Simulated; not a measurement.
GaNH at 12 levels of theory: results, times and hardware

GaNH has 3 atoms, and is taken here with a charge of +1 and with spin multiplicity 5, which need not be its ground state. A run at the CCSDT(Q)/cc-pVDZ level (46 basis functions) needed 11 s, on 1 thread of an Arm Neoverse V2. Every run below took under a minute.

Neighbour distances: Ga–N 2.06 Å, N–H 1.03 Å. Single points, computed with an electronic-structure code. Each one ran with 1 thread of an Arm Neoverse V2.

Method         Basis                   Energy (hartree)  Correlation energy (hartree)  Wall time  Notes
BLYP           cc-pVDZ (46 functions)  −1979.65484       –                             2.6 s      unrestricted
PBE            cc-pVDZ (46 functions)  −1979.23934       –                             2.3 s      unrestricted
r²SCAN         cc-pVDZ (46 functions)  −1979.56720       –                             8.5 s      unrestricted; also forces
HF             cc-pVDZ (46 functions)  −1977.81271       –                             1.2 s      unrestricted
B3LYP          cc-pVDZ (46 functions)  −1979.64902       –                             3.8 s      unrestricted
PBE0           cc-pVDZ (46 functions)  −1979.29294       –                             2.8 s      unrestricted; also forces
ωB97M-V        cc-pVDZ (46 functions)  −1979.48103       –                             13 s       unrestricted; also forces
B2PLYP         cc-pVDZ (46 functions)  −1979.14479       –                             4.8 s      15 frozen orbitals; unrestricted
RPA@PBE        cc-pVDZ (46 functions)  −1978.02747       −0.24109                      3.9 s      15 frozen orbitals; unrestricted
MRCISD+Q(4,7)  STO-3G (24 functions)   −1955.07837       –                             3.4 s      frozen core; restricted open-shell
CCSD(T)        cc-pVDZ (46 functions)  −1977.94869       −0.13598                      5.5 s      15 frozen orbitals; unrestricted; also forces
CCSDT(Q)       cc-pVDZ (46 functions)  −1977.94934       −0.13663                      11 s       15 frozen orbitals; unrestricted

No ratio to PBE/cc-pVDZ is drawn for the higher levels, because of different settings or searches for a lower state. CCSDT(Q)/cc-pVDZ lies 0.65 millihartree below CCSD(T)/cc-pVDZ.

The CCSDT(Q)/cc-pVDZ run was launched with:
    dft run in.yaml --threads 1 --pin off --events-out ev --progress --plain --max-ram 2393MiB

Each time is the wall time of a single run on a shared host, where other jobs can slow it. The program was a development build of December 2026, and later builds may differ in speed. Unless noted, its times include a search for a lower state from other starts. The results hold for the settings shown, and need not be converged.
